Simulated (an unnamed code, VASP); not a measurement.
# GaAl2N3 at 4 levels of theory: results, times and hardware

The system is a crystal of composition GaAl2N3. A run at the HSE06 level (6 atoms, 6×6×2 k mesh) needed 16 s in the unnamed code, on 4 threads of an Arm Neoverse V1.

Cell: 6 atoms, space group P3m1, edges of 3.120, 3.120 and 7.644 Å, angles of 90°, 90° and 120°, 10.74 Å³ per atom. Single points with forces and stress, run with the unnamed code. Settings: no spin polarisation. Each run used 4 threads of an Arm Neoverse V1.

| Method | Basis | k mesh | Gap (eV) | Pressure (GPa) | Largest force (eV/Å) | Wall time | Notes |
| --- | --- | --- | --- | --- | --- | --- | --- |
| PBE | PAW, 420 eV | 6×6×2 | 3.01 | 5.2 | 0.089 | 0.75 s |  |
| r²SCAN | PAW, 500 eV | 12×12×4 | 3.54 | 0.0 | 0.002 | 7.8 s | also bands on a path |
| HSE06 | PAW, 420 eV | 6×6×2 | 4.25 | −0.4 | 0.055 | 16 s |  |
| PBE0 | PAW, 420 eV | 6×6×2 | 4.98 | −0.5 | 0.055 | 42 s | also bands on a path and fields on a grid |

No ratio to PBE is drawn for r²SCAN, HSE06 or PBE0, because of different settings or a very short run. From PBE to HSE06 the gap goes from 3.01 to 4.25 eV.

Starting cell: 6 atoms, space group P3m1, edges of 3.148, 3.148 and 7.711 Å, angles of 90°, 90° and 120°, 11.03 Å³ per atom. Relaxation of cell and atoms, computed with VASP 6.6.1. Settings: plane waves to 660 eV with PAW (Al, Ga_d, N); a 12×12×4 k mesh; no spin polarisation; r²SCAN. Result: relaxed volume 10.75 Å³/atom, gap 3.53 eV.

The HSE06 run was launched with `dft run input.yaml --threads 4 --pin off --max-ram 4608MiB --backend cpu --events-out ev --progress --plain --runs-dir out`.

Each time is the wall time of a single run on a shared host, where other jobs can slow it. The times of the unnamed code are those of a development build of December 2026. Gaps are read on the k mesh, which can miss the band edges. Results belong to these settings; their convergence is not shown here.
